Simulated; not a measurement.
# Co3AlC at 2 levels of theory: results, times and hardware

The system is a crystal of composition Co3AlC. A relaxation of cell and atoms at the r²SCAN level (5 atoms, 7×7×7 k mesh) needed 24 s, on 2 threads of an Intel Xeon Platinum 8488C (Sapphire Rapids). Every run below took under a minute.

Starting cell: 5 atoms, space group Pm-3m, edges of 3.723 Å, angles of 90°, 10.32 Å³ per atom. Relaxations of cell and atoms, computed with an electronic-structure code.
- PBE (plane waves to 420 eV with PAW; 10×10×10 mesh; no spin polarisation): 28 s on 1 thread of an Arm Neoverse V1; relaxed volume 10.28 Å³/atom, no gap
- r²SCAN (plane waves to 500 eV with PAW; 7×7×7 mesh; spin-polarised): 24 s on 2 threads of an Intel Xeon Platinum 8488C (Sapphire Rapids); relaxed volume 10.29 Å³/atom, no gap, net moment 2.92 μB

No cost ratio is given, since the runs differ in hardware and settings.

The r²SCAN run was launched with `dft run input.yaml --threads 2 --pin off --max-ram 5632MiB --backend cpu --events-out ev --progress --plain --runs-dir out`.

Each time is the wall time of a single run on a shared host, where other jobs can slow it. The program was a development build of December 2026, and later builds may differ in speed. With spin, its times can include a search for a lower state. Some runs may not have reached the lowest state. Results belong to these settings; their convergence is not shown here.
